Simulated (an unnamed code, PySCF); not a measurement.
# What B97-D and PBE0 cost for C5H3N3

C5H3N3 (SMILES C#Cc1ncncn1) has 11 atoms, and is taken here as neutral and with spin multiplicity 1. An NMR calculation at the PBE0/pcSseg-1 level (151 basis functions) finished in 16 s in PySCF, on 1 thread of an Intel Xeon Platinum 8488C (Sapphire Rapids).

Neighbour distances: C–N 1.32 to 1.33 Å, C–C 1.20 to 1.42 Å, C–H 1.05 to 1.08 Å. NMR calculations, computed with PySCF 2.14.0 (with in-house routines). Settings: pcSseg-1 (151 functions); density fitting. Each one ran with 1 thread of an Intel Xeon Platinum 8488C (Sapphire Rapids).
- B97-D: 45 s; mean C shielding 50.4 ppm, mean H shielding 24.70 ppm, HOMO–LUMO gap 3.39 eV
- OLYP (continuum solvent, chloroform; also field gradients and a triplet excitation): 14 s; mean C shielding 51.9 ppm, mean H shielding 24.33 ppm, HOMO–LUMO gap 3.43 eV
- PBE0 (also field gradients): 16 s; mean C shielding 49.3 ppm, mean H shielding 24.45 ppm, HOMO–LUMO gap 5.78 eV

No ratio to B97-D is drawn for PBE0, since the runs differ in settings.

Neighbour distances: C–N 1.32 to 1.33 Å, C–C 1.20 to 1.42 Å, C–H 1.05 to 1.08 Å. Single point, run with the unnamed code. Settings: def2-SVP (127 functions); no search from other starts. r²SCAN-D4 result: energy −356.03782 hartree.

The r²SCAN-D4/def2-SVP run was launched with `dft run input.yaml --threads 2 --pin off --max-ram 4350MiB --events-out events.jsonl --progress --plain --runs-dir runs`.

Each time is the wall time of a single run on a shared host, where other jobs can slow it. Results belong to these settings; their convergence is not shown here.
